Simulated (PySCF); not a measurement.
# The cost of calculations on C8H14Ge

C8H14Ge (SMILES CC#CC1C[CH2][GeH2][CH2]C1) has 23 atoms, and is taken here as neutral and with spin multiplicity 1. An NMR calculation at the PBE0/pcSseg-1 level (247 basis functions) needed 68 s in PySCF, on 1 thread of an Arm Neoverse V2. Every run below took under five minutes.

Neighbour distances: Ge–C 1.96 Å, C–C 1.21 to 1.54 Å, Ge–H 1.54 to 1.55 Å, C–H 1.10 to 1.11 Å. NMR calculations, computed with PySCF 2.14.0 (with in-house routines). Settings: pcSseg-1 (247 functions); density fitting. Each run used 1 thread of an Arm Neoverse V2.

| Method | Mean C shielding (ppm) | Mean H shielding (ppm) | HOMO–LUMO gap (eV) | Wall time | Notes |
| --- | --- | --- | --- | --- | --- |
| KT3 | 145.4 | 29.43 | 6.20 | 73 s |  |
| PBE0 | 147.0 | 29.39 | 8.51 | 68 s | continuum solvent, dichloromethane |

No ratio is drawn from the two times, since the runs differ in settings.

Times are wall-clock times, each measured once on a host shared with other jobs, which makes it rough. Results belong to these settings; their convergence is not shown here.
